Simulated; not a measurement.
GdRhIn2: results and run times by method

The system is a periodic cell of composition GdRhIn2. A run at the r²SCAN level (24 atoms, 3×3×3 k mesh) took 65 s, on 8 threads of an Intel Xeon Platinum 8581C (Emerald Rapids). Every run below took under five minutes.

Cell: 24 atoms, space group Cmcm, edges of 8.130, 8.264 and 8.264 Å, angles of 104.2°, 90° and 90°, 22.43 Å³ per atom. Single point with forces, stress and populations, computed with an electronic-structure code. Settings: plane waves to 420 eV with PAW; a 3×3×3 k mesh; spin-polarised. PBE took 52 s on 8 threads of an Intel Xeon Platinum 8488C (Sapphire Rapids). Result: no gap, pressure 0.0 GPa, largest force 0.037 eV/Å, net moment 42.35 μB.

Another cell: 24 atoms, space group Cmcm, edges of 7.758, 8.365 and 8.365 Å, angles of 104.8°, 90° and 90°, 21.87 Å³ per atom. Single point with forces, stress, populations and fields on a grid, computed with an electronic-structure code. Settings: plane waves to 500 eV with PAW; a 3×3×3 k mesh; spin-polarised. r²SCAN took 65 s on 8 threads of an Intel Xeon Platinum 8581C (Emerald Rapids). Result: no gap, pressure 0.0 GPa, largest force 0.063 eV/Å, net moment 44.07 μB.

The r²SCAN run was launched with:
    dft run input.yaml --threads 8 --pin off --max-ram 14336MiB --backend cpu --events-out ev --progress --plain --runs-dir out

Each time is the wall time of a single run on a host shared with other jobs, which makes it rough. The times of the program are those of a development build of December 2026. Some runs may not have reached the lowest state. Results belong to these settings; their convergence is not shown here.
